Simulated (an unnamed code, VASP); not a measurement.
# AlH3O3: results and run times by method

The system is a periodic cell of composition AlH3O3. A run at the r²SCAN level (28 atoms, 5×5×4 k mesh) needed 56 s in the unnamed code, on 1 thread of an Intel Xeon Platinum 8488C (Sapphire Rapids).

Cell: 28 atoms, space group P2_12_12_1, edges of 5.078, 5.136 and 7.251 Å, angles of 90°, 6.75 Å³ per atom. Single points with forces, stress, populations and field gradients, computed with the unnamed code. Settings: a 5×5×4 k mesh; no spin polarisation. Hardware for each run: 1 thread of an Intel Xeon Platinum 8488C (Sapphire Rapids).

| Method | Basis | Gap (eV) | Pressure (GPa) | Largest force (eV/Å) | Wall time |
| --- | --- | --- | --- | --- | --- |
| PBE | PAW, 420 eV | 5.82 | 0.6 | 0.447 | 34 s |
| r²SCAN | PAW, 500 eV | 6.55 | −5.4 | 0.884 | 56 s |

No cost ratio is given, since the runs differ in settings.

The cell is the same as above. Single point with forces, stress and field gradients, run with VASP 6.6.1. Settings: plane waves to 580 eV with PAW (Al, H, O); a 5×5×4 k mesh; no spin polarisation. r²SCAN result: gap 6.54 eV, pressure −5.9 GPa, largest force 0.734 eV/Å.

The forces show that the atoms are well away from equilibrium.

The r²SCAN (unnamed code) run was launched with `dft run input.yaml --threads 1 --pin off --max-ram 2560MiB --backend cpu --events-out ev --progress --plain --runs-dir out`.

Times are wall-clock times, each measured once on a shared host, where other jobs can slow it. The times of the unnamed code are those of a development build of December 2026. Gaps are read on the k mesh, which can miss the band edges. The results hold for the settings shown, and need not be converged.
